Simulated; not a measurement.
# Timings for C2H4CuO6: PBE, MP2 and more

C2H4CuO6 has 13 atoms, and is taken here as neutral and with spin multiplicity 2. A run at the MP2/def2-TZVP level (317 basis functions) took 9.5 s, on 4 threads of an AMD EPYC 9R45 (Zen 5), building on an earlier run. Every run below took under a minute.

Neighbour distances: Cu–O 2.05 to 2.19 Å, C–O 1.21 to 1.27 Å, C–C 1.73 Å, O–H 0.98 to 0.99 Å. Single points, run with an electronic-structure code. Settings: unrestricted; no search from other starts. Each run used 4 threads of an AMD EPYC 9R45 (Zen 5).

| Method | Basis | Energy (hartree) | Correlation energy (hartree) | Dipole (D) | Wall time | Notes |
| --- | --- | --- | --- | --- | --- | --- |
| LDA | def2-TZVP (317 functions) | −2164.12897 | – | – | 2.0 s | started from an earlier run |
| PBE-D4 | def2-TZVP (317 functions) | −2169.98963 | – | 5.47 | 3.9 s | started from an earlier run; also forces |
| r²SCAN-D4 | def2-TZVP (317 functions) | −2170.50358 | – | – | 6.5 s | started from an earlier run |
| HF | 6-31G (107 functions) | −2165.63070 | – | – | 1.4 s |  |
| B3LYP-D4 | 6-31G (107 functions) | −2170.08084 | – | – | 3.2 s |  |
| PBE0-D4 | def2-TZVP (317 functions) | −2169.94916 | – | – | 8.5 s | started from an earlier run |
| r²SCANh-D4 | def2-TZVP (317 functions) | −2170.43795 | – | – | 11 s | started from an earlier run |
| MP2 | def2-TZVP (317 functions) | −2168.57913 | −2.17786 | – | 9.5 s | 17 frozen orbitals; started from an earlier run |

At the same numerical settings on the same kind of machine, B3LYP-D4/6-31G took about 2.4 times as long as HF/6-31G. No ratio to HF/6-31G is drawn for PBE0-D4/def2-TZVP, r²SCANh-D4/def2-TZVP or MP2/def2-TZVP, since the runs differ in settings.

The MP2/def2-TZVP run was launched with `dft run in.yaml --threads 4 --pin off --events-out ev --progress --plain --max-ram 6963MiB`.

Times are wall-clock times, each measured once on a shared host, where other jobs can slow it. The times of the program are those of a development build of December 2026. Results belong to these settings; their convergence is not shown here.
